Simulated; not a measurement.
# How long does CCSD(T) take for SiPNH4?

SiPNH4 (SMILES N[Si]=[PH2+]) has 7 atoms, and is taken here with a charge of +1 and with spin multiplicity 2. A run at the CCSD(T)/def2-SVP level (70 basis functions) finished in 3.6 s, on 1 thread of an Intel Xeon 6975P-C (Granite Rapids). Every run below took under ten seconds.

Neighbour distances: Si–P 2.33 Å, Si–N 1.69 Å, P–H 1.44 Å, N–H 1.03 Å. Single points, run with an electronic-structure code. Settings: unrestricted. Hardware for each run: 1 thread of an Intel Xeon 6975P-C (Granite Rapids).
- MP2 (def2-TZVPP, 171 functions; 11 frozen orbitals): 4.5 s; energy −686.67676 hartree, correlation energy −0.43992 hartree
- CCSD(T) (def2-SVP, 70 functions; 11 frozen orbitals): 3.6 s; energy −686.35578 hartree, correlation energy −0.41084 hartree

No cost ratio is given, since the runs differ in settings.

Another geometry was used too. Neighbour distances: Si–P 2.27 Å, Si–N 1.68 Å, P–H 1.40 Å, N–H 1.01 to 1.02 Å. Single point, computed with an electronic-structure code. Settings: def2-SVP (70 functions); unrestricted; no search from other starts. r²SCAN-D4 took 1.6 s on 1 thread of an Intel Xeon 6975P-C (Granite Rapids). Result: energy −687.38703 hartree.

The CCSD(T)/def2-SVP run was launched with `dft run input.yaml --threads 1 --pin off --max-ram 2610MiB --events-out events.jsonl --progress --plain --runs-dir runs`.

Each time is the wall time of a single run on a shared host, where other jobs can slow it. The program was a development build of December 2026, and later builds may differ in speed. Unless noted, its times include a search for a lower state from other starts. The results hold for the settings shown, and need not be converged.
